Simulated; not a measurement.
# The cost of calculations on Sc2Ga3N3

The system is a crystal of composition Sc2Ga3N3. A run at the r²SCAN level (8 atoms, 12×12×12 k mesh) took 66 s, on 1 thread of an AMD EPYC 9R45 (Zen 5). Every run below took under five minutes.

Cell: 8 atoms, space group R-3m, edges of 12.281 Å, angles of 15.5°, 14.45 Å³ per atom. Single points with forces and stress, run with an electronic-structure code. Settings: a 12×12×12 k mesh; no spin polarisation. Each run used 1 thread of an AMD EPYC 9R45 (Zen 5).

| Method | Basis | Gap (eV) | Pressure (GPa) | Largest force (eV/Å) | Wall time | Notes |
| --- | --- | --- | --- | --- | --- | --- |
| PBE | PAW, 420 eV | none | 0.0 | 0.002 | 2.4 min | also bands on a path, DOS, Bader charges, populations and fields on a grid |
| r²SCAN | PAW, 500 eV | none | −2.7 | 0.459 | 66 s |  |

No ratio is drawn from the two times, since the runs differ in settings.

The r²SCAN run was launched with `dft run input.yaml --threads 1 --pin off --max-ram 2560MiB --backend cpu --events-out ev --progress --plain --runs-dir out`.

Times are wall-clock times, each measured once on a host shared with other jobs, which makes it rough. The times of the program are those of a development build of December 2026. The results hold for the settings shown, and need not be converged.
